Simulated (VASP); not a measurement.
# Timings for Cs3BiSe3: PBE and r²SCAN

The system is a periodic cell of composition Cs3BiSe3. A run at the r²SCAN level (28 atoms, 3×3×3 k mesh) took 12 min in VASP, with 4 MPI ranks on an Intel Xeon 6975P-C (Granite Rapids).

Cell: 28 atoms, space group P2_13, edges of 10.731 Å, angles of 90°, 44.13 Å³ per atom. Single points with forces, stress and field gradients, computed with VASP 6.6.1. Settings: a 3×3×3 k mesh; no spin polarisation.

| Method | Basis | Gap (eV) | Pressure (GPa) | Largest force (eV/Å) | Wall time | Hardware |
| --- | --- | --- | --- | --- | --- | --- |
| PBE | PAW (Bi_d, Cs_sv, Se), 520 eV | 2.09 | 0.6 | 0.157 | 14 min | 1 MPI rank, Intel Xeon 6975P-C (Granite Rapids) |
| r²SCAN | PAW (Bi_d, Cs_sv, Se), 440 eV | 2.35 | 0.0 | 0.037 | 12 min | 4 MPI ranks, Intel Xeon 6975P-C (Granite Rapids) |

No cost ratio is given, since the runs differ in hardware and settings. The time of r²SCAN includes a first step with PBE, which took 3.5 min.

Each step of the r²SCAN run was launched with `mpirun -np 4 vasp_std > vasp.out`.

Times are wall-clock times, each measured once on a host shared with other jobs, which makes it rough. Gaps are read on the k mesh, which can miss the band edges. The results hold for the settings shown, and need not be converged.
